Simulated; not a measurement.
# CdZnTe2 at 5 levels of theory: results, times and hardware

The system is a crystal of composition CdZnTe2. A run at the G₀W₀@PBE level (4 atoms, 6×6×2 k mesh) needed 8.2 min, on 2 threads of an Intel Xeon at 2.5 GHz (Skylake/Cascade Lake). Every run below took under ten minutes.

Cell: 4 atoms, space group P3m1, edges of 4.461, 4.461 and 7.392 Å, angles of 90°, 90° and 120°, 31.86 Å³ per atom. Single points, computed with an electronic-structure code. Settings: no spin polarisation.

| Method | Basis | k mesh | Gap (eV) | Pressure (GPa) | Largest force (eV/Å) | Wall time | Hardware | Notes |
| --- | --- | --- | --- | --- | --- | --- | --- | --- |
| PBE | PAW, 420 eV | 6×6×4 | 0.72 | 1.2 | 0.026 | 5.9 s | 2 threads, Arm Neoverse V2 | also forces, stress and bands on a path |
| r²SCAN | PAW, 500 eV | 6×6×2 | 1.23 | 0.0 | 0.006 | 8.7 s | 4 threads, Arm Neoverse N1 | also forces, stress and fields on a grid |
| HSE06 | PAW, 420 eV | 6×6×2 | 1.63 | 0.3 | 0.075 | 87 s | 4 threads, Arm Neoverse N1 | also forces, stress and fields on a grid |
| PBE0 | PAW, 420 eV | 6×6×2 | 2.24 | 0.2 | 0.075 | 3.2 min | 2 threads, Arm Neoverse V1 | also forces, stress, bands on a path and fields on a grid |
| G₀W₀@PBE | PAW, 420 eV | 6×6×2 | 1.49 | – | – | 8.2 min | 2 threads, Intel Xeon at 2.5 GHz (Skylake/Cascade Lake) | 207 empty bands; screening to 80 eV; contour deformation |

No ratio to PBE is drawn for the higher levels, since the runs differ in hardware and settings. The 1.49 eV of G₀W₀@PBE is a quasiparticle gap; its starting point has 0.72 eV.

Starting cell: 4 atoms, space group P3m1, edges of 4.510, 4.510 and 7.455 Å, angles of 90°, 90° and 120°, 32.83 Å³ per atom. Relaxation of cell and atoms, computed with an electronic-structure code. Settings: plane waves to 500 eV with PAW; a 6×6×4 k mesh; no spin polarisation. r²SCAN took 61 s on 2 threads of an Arm Neoverse V1. Result: relaxed volume 31.86 Å³/atom, gap 1.23 eV.

The G₀W₀@PBE run was launched with `dft run input.yaml --threads 2 --pin off --max-ram 3686MiB --backend cpu --events-out ev --progress --plain --runs-dir out`.

Times are wall-clock times, each measured once on a host shared with other jobs, which makes it rough. The times of the program are those of a development build of December 2026. Gaps are read on the k mesh, which can miss the band edges. Results belong to these settings; their convergence is not shown here.
